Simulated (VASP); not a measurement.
# Ga13Si6P13: results and run times by method

The system is an interface cell of composition Ga13Si6P13. A run at the r²SCAN level (32 atoms, 4×3×1 k mesh) finished in 51 min in VASP, with 1 MPI rank on an Intel Xeon.

Cell: 32 atoms, edges of 3.846, 5.438 and 30.757 Å, angles of 90°. Single points with forces and stress, run with VASP 6.6.1. Settings: no spin polarisation.

| Method | Basis | k mesh | Gap (eV) | Largest force (eV/Å) | Wall time | Hardware | Notes |
| --- | --- | --- | --- | --- | --- | --- | --- |
| PBEsol | PAW (Ga_d, P, Si), 400 eV | 6×4×1 | 0.90 | 0.010 | 21 min | 1 MPI rank, AMD EPYC (Zen 5) |  |
| r²SCAN | PAW (Ga_d, P, Si), 440 eV | 4×3×1 | 1.25 | 0.073 | 51 min | 1 MPI rank, Intel Xeon | also fields on a grid |

No ratio is drawn from the two times, since the runs differ in hardware and settings. The time of r²SCAN includes a first step with PBE, which took 11 min.

Each step of the r²SCAN run was launched with `mpirun -np 1 vasp_std > vasp.out`.

Times are wall-clock times, each measured once on a host shared with other jobs, which makes it rough. Gaps lie between the cell's highest filled and lowest empty level on the k mesh. The results hold for the settings shown, and need not be converged.
